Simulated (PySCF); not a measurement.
# C3H8AlN: results and run times by method

C3H8AlN (SMILES CCC#[N+][AlH3-]) has 13 atoms, and is taken here as neutral and with spin multiplicity 1. An NMR calculation at the BHandHLYP/pcSseg-2 level (299 basis functions) took 23 s in PySCF, on 1 thread of an Intel Xeon 6975P-C (Granite Rapids). Every run below took under a minute.

Neighbour distances include: Al–N 2.03 Å, C–N 1.15 Å, C–C 1.45 to 1.53 Å, Al–H 1.60 Å. NMR calculations, computed with PySCF 2.14.0 (with in-house routines). Settings: pcSseg-2 (299 functions); density fitting. Hardware for each run: 1 thread of an Intel Xeon 6975P-C (Granite Rapids).

| Method | Mean C shielding (ppm) | Mean H shielding (ppm) | HOMO–LUMO gap (eV) | Wall time |
| --- | --- | --- | --- | --- |
| BHandHLYP | 132.1 | 28.93 | 8.13 | 23 s |
| LC-ωPBE | 135.2 | 28.82 | 11.03 | 40 s |
| WP04 | 119.7 | 29.35 | 5.10 | 25 s |

Each time is the wall time of a single run on a host shared with other jobs, which makes it rough. Results belong to these settings; their convergence is not shown here.
